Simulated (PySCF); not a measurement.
How long does PBE0 take for C4H6NOS?

C4H6NOS (SMILES SC[n+]1ccoc1) has 13 atoms, and is taken here with a charge of +1 and with spin multiplicity 1. An NMR calculation at the PBE0/pcSseg-1 level (156 basis functions) took 14 s in PySCF, on 1 thread of an Arm Neoverse V1. Every run below took under a minute.

Neighbour distances include: C–S 1.84 Å, C–O 1.30 to 1.34 Å, C–N 1.32 to 1.44 Å, C–C 1.36 Å. NMR calculations, computed with PySCF 2.14.0 (with in-house routines). Settings: density fitting. Hardware for each run: 1 thread of an Arm Neoverse V1.

Method  Basis                        Mean C shielding (ppm)  Mean H shielding (ppm)  HOMO–LUMO gap (eV)  Wall time  Notes
BP86    aug-cc-pVDZ (219 functions)  78.0                    24.93                   3.44                22 s       continuum solvent, chloroform
KT3     MINI (45 functions)          117.6                   23.32                   2.04                6.3 s
PBE0    pcSseg-1 (156 functions)     63.8                    24.92                   5.20                14 s

No ratio to BP86/aug-cc-pVDZ is drawn for PBE0/pcSseg-1, since the runs differ in settings.

Each time is the wall time of a single run on a host shared with other jobs, which makes it rough. Results belong to these settings; their convergence is not shown here.
